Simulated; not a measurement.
# How long does r²SCAN take for ReTl3Te4?

The system is a crystal of composition ReTl3Te4. A run at the r²SCAN level (8 atoms, 6×6×6 k mesh) needed 6.1 min, on 1 thread of an Arm Neoverse V1.

Cell: 8 atoms, space group I-43m, edges of 7.213 Å, angles of 109.5°, 36.11 Å³ per atom. Single points with forces, stress and populations, run with an electronic-structure code. Settings: a 6×6×6 k mesh; spin-polarised. Each run used 1 thread of an Arm Neoverse V1.
- PBE (plane waves to 420 eV with PAW; started from an earlier run; also bands on a path, DOS, Bader charges and fields on a grid): 8.6 min; no gap, pressure 0.0 GPa, largest force 0.002 eV/Å, net moment 0.33 μB
- r²SCAN (plane waves to 500 eV with PAW): 6.1 min; no gap, pressure 0.0 GPa, largest force 0.031 eV/Å, net moment 1.97 μB

No cost ratio is given, since the runs differ in settings.

The r²SCAN run was launched with `dft run input.yaml --threads 1 --pin off --max-ram 2560MiB --backend cpu --events-out ev --progress --plain --runs-dir out`.

Times are wall-clock times, each measured once on a host shared with other jobs, which makes it rough. The times of the program are those of a development build of December 2026. With spin, its times can include a search for a lower state. Some runs may not have reached the lowest state. The results hold for the settings shown, and need not be converged.
